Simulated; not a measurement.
# How long does r²SCAN take for IrRhAl2?

The system is a crystal of composition IrRhAl2. A relaxation of cell and atoms at the r²SCAN level (4 atoms, 14×14×14 k mesh) finished in 57 s, on 1 thread of an Intel Xeon Platinum 8488C (Sapphire Rapids). Every run below took under a minute.

Starting cell: 4 atoms, space group Fm-3m, edges of 4.257 Å, angles of 60°, 13.64 Å³ per atom. Relaxations of cell and atoms, computed with an electronic-structure code. Settings: a 14×14×14 k mesh; no spin polarisation.

| Method | Basis | Relaxed volume (Å³/atom) | Gap (eV) | Wall time | Hardware |
| --- | --- | --- | --- | --- | --- |
| PBE | PAW, 420 eV | 13.62 | none | 21 s | 1 thread, Arm Neoverse V2 |
| r²SCAN | PAW, 500 eV | 13.32 | none | 57 s | 1 thread, Intel Xeon Platinum 8488C (Sapphire Rapids) |

No ratio is drawn from the two times, since the runs differ in hardware and settings.

The r²SCAN run was launched with `dft run input.yaml --threads 1 --pin off --max-ram 2560MiB --backend cpu --events-out ev --progress --plain --runs-dir out`.

Each time is the wall time of a single run on a shared host, where other jobs can slow it. The program was a development build of December 2026, and later builds may differ in speed. Results belong to these settings; their convergence is not shown here.
